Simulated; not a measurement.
# What PBE and CCSD(T) cost for H3S2O

H3S2O (SMILES [OH2+]SS) has 6 atoms, and is taken here with a charge of +1 and with spin multiplicity 1. A run at the CCSD(T)/def2-TZVPP level (157 basis functions) finished in 19 s, on 2 threads of an Arm Neoverse V2. Every run below took under a minute.

Neighbour distances: S–S 1.92 Å, S–O 1.99 Å, S–H 1.36 Å, O–H 0.97 Å. Single points, run with an electronic-structure code. Settings: def2-TZVPP (157 functions). Each one ran with 2 threads of an Arm Neoverse V2.

| Method | Energy (hartree) | Correlation energy (hartree) | HOMO–LUMO gap (eV) | Wall time | Notes |
| --- | --- | --- | --- | --- | --- |
| PBE-D4 | −872.75005 | – | – | 1.2 s |  |
| r²SCAN-D4 | −873.06776 | – | – | 2.9 s |  |
| B3LYP-D4 | −873.20028 | – | – | 1.8 s |  |
| PBE0-D4 | −872.80233 | – | 4.63 | 1.8 s |  |
| ωB97M-V | −873.08621 | – | – | 6.0 s |  |
| CCSD(T) | −872.08086 | −0.66091 | – | 19 s | 11 frozen orbitals |

At the same numerical settings on the same kind of machine, r²SCAN-D4 took about 2.3 times as long as PBE-D4, ωB97M-V about 4.8 times and CCSD(T) about 15 times.

The CCSD(T) run was launched with `dft run in.yaml --threads 2 --pin off --events-out ev --progress --plain --max-ram 4352MiB`.

Each time is the wall time of a single run on a shared host, where other jobs can slow it. The program was a development build of December 2026, and later builds may differ in speed. Unless noted, its times include a search for a lower state from other starts. Results belong to these settings; their convergence is not shown here.
